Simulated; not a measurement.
Timings for GaH4O2Cl: PBE, CCSD(T) and more

GaH4O2Cl has 8 atoms, and is taken here as neutral and with spin multiplicity 1. A run at the CCSD(T)/def2-TZVPP level (208 basis functions) finished in 80 s, on 4 threads of an Arm Neoverse V1. Every run below took under five minutes.

Neighbour distances: Ga–O 1.78 Å, Ga–H 1.56 Å, Cl–H 1.28 Å, O–H 0.96 Å. No bond of normal length joins GaH3O2 and HCl, which come within 2.94 Å. The geometry need not be a minimum. Single points, run with an electronic-structure code. Hardware for each run: 4 threads of an Arm Neoverse V1.

Method     Basis                       Energy (hartree)  Correlation energy (hartree)  HOMO–LUMO gap (eV)  Wall time  Notes
LDA        def2-TZVPP (208 functions)  −2532.43574       –                             –                   0.95 s
PBE-D4     def2-TZVPP (208 functions)  −2537.41474       –                             –                   1.6 s
B97M-V     def2-TZVPP (208 functions)  −2537.51767       –                             –                   7.0 s
r²SCAN-D4  def2-TZVPP (208 functions)  −2537.94089       –                             –                   3.7 s
HF         STO-3G (41 functions)       −2505.45558       –                             –                   0.15 s
B3LYP-D4   def2-TZVPP (208 functions)  −2538.13154       –                             –                   2.1 s
PBE0-D4    def2-TZVPP (208 functions)  −2537.48875       –                             8.03                2.5 s
ωB97M-V    def2-TZVPP (208 functions)  −2537.87489       –                             –                   6.5 s
B2PLYP     def2-TZVPP (208 functions)  −2537.46399       –                             –                   3.8 s      16 frozen orbitals
MP2        def2-QZVPP (393 functions)  −2536.24376       −1.23540                      –                   13 s       16 frozen orbitals
RPA@PBE    def2-TZVPP (208 functions)  −2536.32163       −1.44410                      –                   3.4 s      16 frozen orbitals
CCSD(T)    def2-TZVPP (208 functions)  −2535.93014       −0.98336                      –                   80 s       16 frozen orbitals

On like hardware and at like settings, B2PLYP/def2-TZVPP took about 2.5 times as long as PBE-D4/def2-TZVPP, RPA@PBE/def2-TZVPP about 2.2 times and CCSD(T)/def2-TZVPP about 52 times. No ratio to PBE-D4/def2-TZVPP is drawn for MP2/def2-QZVPP, since the runs differ in settings.

The CCSD(T)/def2-TZVPP run was launched with:
    dft run in.yaml --threads 4 --pin off --events-out ev --progress --plain --max-ram 9574MiB

Times are wall-clock times, each measured once on a shared host, where other jobs can slow it. The program was a development build of December 2026, and later builds may differ in speed. Unless noted, its times include a search for a lower state from other starts. Results belong to these settings; their convergence is not shown here.
